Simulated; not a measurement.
# Timings for CH6AlNSi: r²SCAN, CCSD(T) and more

CH6AlNSi has 10 atoms, and is taken here as neutral and with spin multiplicity 1. A run at the CCSD(T)/def2-SVP level (94 basis functions) finished in 7.2 s, on 2 threads of an Intel Xeon at 2.5 GHz (Skylake/Cascade Lake). Every run below took under a minute.

Neighbour distances include: Al–Si 2.64 Å, Si–N 1.64 Å, Si–C 1.80 Å, Al–N 2.00 Å. Single points, run with an electronic-structure code. Each one ran with 2 threads of an Intel Xeon at 2.5 GHz (Skylake/Cascade Lake).
- PBE0 (def2-TZVPD, 214 functions; also forces): 14 s; energy −628.09814 hartree, HOMO–LUMO gap 5.04 eV, dipole 4.72 D
- MP2 (def2-TZVPP, 230 functions; 12 frozen orbitals): 9.9 s; energy −627.30846 hartree, correlation energy −0.58633 hartree
- CCSD(T) (def2-SVP, 94 functions; 12 frozen orbitals): 7.2 s; energy −626.95624 hartree, correlation energy −0.53611 hartree

No ratio to PBE0/def2-TZVPD is drawn for MP2/def2-TZVPP or CCSD(T)/def2-SVP, since the runs differ in settings.

Another geometry was used too. Neighbour distances include: Al–Si 2.65 Å, Si–N 1.67 Å, Si–C 1.86 Å, Al–N 1.96 Å. Single point, computed with an electronic-structure code. Settings: def2-SVP (94 functions); no search from other starts. r²SCAN-D4 took 3.3 s on 2 threads of an Intel Xeon at 2.5 GHz (Skylake/Cascade Lake). Result: energy −628.04062 hartree, HOMO–LUMO gap 3.33 eV.

The CCSD(T)/def2-SVP run was launched with `dft run input.yaml --threads 2 --pin off --max-ram 4350MiB --events-out events.jsonl --progress --plain --runs-dir runs`.

Each time is the wall time of a single run on a shared host, where other jobs can slow it. The program was a development build of December 2026, and later builds may differ in speed. Unless noted, its times include a search for a lower state from other starts. The results hold for the settings shown, and need not be converged.
